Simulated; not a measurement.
# C2H10BPSi at 2 levels of theory: results, times and hardware

C2H10BPSi has 15 atoms, and is taken here with a charge of −1 and with spin multiplicity 2. A run at the BHLYP-D4/6-31G* level (98 basis functions) finished in 3.1 s, on 4 threads of an Arm Neoverse V2. Every run below took under a minute.

Neighbour distances include: B–P 1.90 Å, Si–C 1.89 Å, B–C 1.55 to 1.57 Å, P–H 1.41 to 1.42 Å. Single points with forces, computed with an electronic-structure code. Settings: unrestricted. Each run used 4 threads of an Arm Neoverse V2.

| Method | Basis | Energy (hartree) | Wall time |
| --- | --- | --- | --- |
| PBEsol | pcseg-2 (298 functions) | −735.88029 | 25 s |
| BHLYP-D4 | 6-31G* (98 functions) | −737.79534 | 3.1 s |

No ratio is drawn from the two times, since the runs differ in settings.

The BHLYP-D4/6-31G* run was launched with `dft run in.yaml --threads 4 --pin off --events-out ev --progress --plain --max-ram 10444MiB`.

Each time is the wall time of a single run on a shared host, where other jobs can slow it. The times of the program are those of a development build of December 2026. Unless noted, its times include a search for a lower state from other starts. Results belong to these settings; their convergence is not shown here.
